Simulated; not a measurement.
# What HF and r²SCAN cost for BPNH7O

BPNH7O (SMILES [BH3-][OH+]PN) has 11 atoms, and is taken here as neutral and with spin multiplicity 1. A run at the r²SCAN-D4/def2-SVP level (95 basis functions) finished in 1.3 s, on 2 threads of an Arm Neoverse V2. Every run below took under ten seconds.

Neighbour distances include: P–O 1.73 Å, P–N 1.67 Å, B–O 1.71 Å, P–H 1.40 Å. Single points, run with an electronic-structure code. Each run used 2 threads of an Arm Neoverse V2.
- r²SCAN-D4 (def2-SVP, 95 functions; no search from other starts): 1.3 s; energy −500.03430 hartree
- HF (STO-3G, 31 functions): 0.10 s; energy −492.94283 hartree

No ratio is drawn from the two times, since the runs differ in settings.

The r²SCAN-D4/def2-SVP run was launched with `dft run input.yaml --threads 2 --pin off --max-ram 4350MiB --events-out events.jsonl --progress --plain --runs-dir runs`.

Each time is the wall time of a single run on a host shared with other jobs, which makes it rough. The times of the program are those of a development build of December 2026. Unless noted, its times include a search for a lower state from other starts. Results belong to these settings; their convergence is not shown here.
